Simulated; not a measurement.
# How long does RPA@PBE take for Pt3H4?

Pt3H4 has 7 atoms, and is taken here as neutral and with spin multiplicity 3, which need not be its ground state. A run at the RPA@PBE/def2-TZVP level (144 basis functions) needed 7.5 s, on 4 threads of an Arm Neoverse V1, building on an earlier run. Every run below took under five minutes.

Neighbour distances: Pt–Pt 2.44 to 2.72 Å, Pt–H 1.51 to 1.95 Å. Single points, computed with an electronic-structure code. Settings: def2-TZVP (144 functions); unrestricted; no search from other starts; core potential; started from an earlier run. Hardware for each run: 4 threads of an Arm Neoverse V1.

| Method | Energy (hartree) | Correlation energy (hartree) | Wall time | Notes |
| --- | --- | --- | --- | --- |
| PBE-D4 | −360.60349 | – | 4.5 s |  |
| revPBE-D4 | −360.74413 | – | 4.6 s |  |
| r²SCAN-D4 | −360.62229 | – | 9.0 s |  |
| B3LYP-D4 | −360.58464 | – | 12 s |  |
| PBE0-D4 | −360.41524 | – | 13 s |  |
| ωB97M-V | −360.11500 | – | 63 s |  |
| RPA@PBE | −359.30574 | −1.89214 | 7.5 s | no frozen orbitals |

No ratio to PBE-D4 is drawn for the higher levels, because of a start from an earlier run.

The RPA@PBE run was launched with `dft run in.yaml --threads 4 --pin off --events-out ev --progress --plain --max-ram 3916MiB`.

Each time is the wall time of a single run on a host shared with other jobs, which makes it rough. The program was a development build of December 2026, and later builds may differ in speed. Results belong to these settings; their convergence is not shown here.
